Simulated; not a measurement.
C2H8AlFS: results and run times by method

C2H8AlFS has 13 atoms, and is taken here as neutral and with spin multiplicity 1. A run at the CCSD(T)/def2-TZVPP level (289 basis functions) needed 2.9 min, on 8 threads of an Arm Neoverse V1. Every run below took under five minutes.

Neighbour distances include: Al–S 2.59 Å, Al–F 1.68 Å, Al–C 1.96 Å, S–H 1.34 Å. Single points, computed with an electronic-structure code. Hardware for each run: 8 threads of an Arm Neoverse V1.

Method     Basis                       Energy (hartree)  Correlation energy (hartree)  HOMO–LUMO gap (eV)  Wall time  Notes
BLYP-D4    def2-TZVPP (289 functions)  −821.65355        –                             –                   1.8 s
PBE-D4     def2-TZVPP (289 functions)  −821.17782        –                             –                   1.7 s
B97M-V     def2-TZVPP (289 functions)  −821.50473        –                             –                   7.5 s
r²SCAN-D4  def2-TZVPP (289 functions)  −821.55422        –                             –                   3.6 s
HF         STO-3G (41 functions)       −809.77688        –                             –                   0.15 s
B3LYP-D4   def2-TZVPP (289 functions)  −821.76407        –                             –                   2.3 s
PBE0-D4    def2-TZVPP (289 functions)  −821.25167        –                             6.85                2.6 s
ωB97M-V    def2-TZVPP (289 functions)  −821.57684        –                             –                   7.0 s
B2PLYP     def2-TZVPP (289 functions)  −821.32091        –                             –                   4.4 s      13 frozen orbitals
MP2        def2-QZVPP (551 functions)  −820.47110        −0.96011                      –                   20 s       13 frozen orbitals
RPA@PBE    def2-TZVPP (289 functions)  −820.91294        −1.48728                      –                   4.7 s      13 frozen orbitals
CCSD(T)    def2-TZVPP (289 functions)  −820.46326        −0.97971                      –                   2.9 min    13 frozen orbitals

With matching settings and hardware, B2PLYP/def2-TZVPP took about 2.6 times as long as PBE-D4/def2-TZVPP, RPA@PBE/def2-TZVPP about 2.8 times and CCSD(T)/def2-TZVPP about 100 times. No ratio to PBE-D4/def2-TZVPP is drawn for MP2/def2-QZVPP, since the runs differ in settings.

The CCSD(T)/def2-TZVPP run was launched with:
    dft run in.yaml --threads 8 --pin off --events-out ev --progress --plain --max-ram 19148MiB

Each time is the wall time of a single run on a shared host, where other jobs can slow it. The program was a development build of December 2026, and later builds may differ in speed. Unless noted, its times include a search for a lower state from other starts. The results hold for the settings shown, and need not be converged.
